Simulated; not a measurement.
# The cost of calculations on CH2BCl2InO

CH2BCl2InO (SMILES [Cl][In]([Cl])[CH]1BO1) has 8 atoms, and is taken here as neutral and with spin multiplicity 1. A run at the CCSD(T)/def2-TZVPP level (255 basis functions) finished in 2.8 min, on 4 threads of an Intel Xeon Platinum 8488C (Sapphire Rapids). Every run below took under five minutes.

Neighbour distances include: In–Cl 2.32 Å, In–C 2.13 Å, C–O 1.51 Å, B–O 1.33 Å. Single points, computed with an electronic-structure code. Settings: core potential. Each one ran with 4 threads of an Intel Xeon Platinum 8488C (Sapphire Rapids).

| Method | Basis | Energy (hartree) | Correlation energy (hartree) | HOMO–LUMO gap (eV) | Dipole (D) | Wall time | Notes |
| --- | --- | --- | --- | --- | --- | --- | --- |
| LDA | def2-TZVPP (255 functions) | −1245.62716 | – | 4.14 | – | 1.3 s |  |
| revPBE-D4 | def2-TZVPP (255 functions) | −1249.94589 | – | 4.29 | – | 1.7 s |  |
| B97M-V | def2-TZVPP (255 functions) | −1249.84285 | – | 4.68 | – | 6.5 s |  |
| r²SCAN-D4 | def2-TZVPP (255 functions) | −1250.02586 | – | 4.71 | 3.40 | 3.6 s | also forces |
| HSE06-D4 | def2-TZVPP (255 functions) | −1249.60536 | – | 5.56 | – | 3.3 s |  |
| PBE0-D4 | def2-TZVPP (255 functions) | −1249.62924 | – | 6.32 | – | 3.6 s |  |
| r²SCAN0-D4 | def2-TZVPP (255 functions) | −1249.96564 | – | 6.62 | – | 4.5 s |  |
| PBE-QIDH | def2-TZVPP (255 functions) | −1249.22909 | – | – | – | 5.5 s | 17 frozen orbitals |
| MP2 | def2-QZVPP (453 functions) | −1248.39339 | −1.40138 | – | – | 16 s | 17 frozen orbitals |
| RPA@PBE | def2-TZVPP (255 functions) | −1248.64563 | −1.76751 | – | – | 6.5 s | 17 frozen orbitals |
| CCSD(T) | def2-TZVPP (255 functions) | −1248.18007 | −1.22112 | – | – | 2.8 min | 17 frozen orbitals |

On like hardware and at like settings, PBE-QIDH/def2-TZVPP took about 4.2 times as long as LDA/def2-TZVPP, RPA@PBE/def2-TZVPP about 5.0 times and CCSD(T)/def2-TZVPP about 130 times. No ratio to LDA/def2-TZVPP is drawn for r²SCAN-D4/def2-TZVPP or MP2/def2-QZVPP, since the runs differ in settings.

The CCSD(T)/def2-TZVPP run was launched with `dft run in.yaml --threads 4 --pin off --events-out ev --progress --plain --max-ram 10444MiB`.

Each time is the wall time of a single run on a shared host, where other jobs can slow it. The program was a development build of December 2026, and later builds may differ in speed. Unless noted, its times include a search for a lower state from other starts. The results hold for the settings shown, and need not be converged.
